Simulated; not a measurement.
Timings for Ca2Se2: PBE, PBE0 and more

Ca2Se2 has 4 atoms, and is taken here with a charge of −1 and with spin multiplicity 2. A run at the PBE0-D4/def2-TZVPD level (186 basis functions) needed 14 s, on 4 threads of an Arm Neoverse V1.

Neighbour distances: Ca–Se 2.66 Å, Ca–Ca 3.35 Å. Single points, run with an electronic-structure code. Settings: def2-TZVPD (186 functions); unrestricted; no search from other starts. Each run used 4 threads of an Arm Neoverse V1.

Method     Energy (hartree)  Wall time  Notes
PBE-D4     −6157.36785       7.5 s      started from an earlier run
r²SCAN-D4  −6158.43683       19 s       started from an earlier run
PBE0-D4    −6157.60737       14 s

No ratio to PBE-D4 is drawn for r²SCAN-D4 or PBE0-D4, because of different settings or a start from an earlier run. The highest filled level lies above zero in at least one run, where the extra charge is then held only by the finite basis.

The PBE0-D4 run was launched with:
    dft run in.yaml --threads 4 --pin off --events-out ev --progress --plain --max-ram 4787MiB

Times are wall-clock times, each measured once on a host shared with other jobs, which makes it rough. The program was a development build of December 2026, and later builds may differ in speed. Results belong to these settings; their convergence is not shown here.
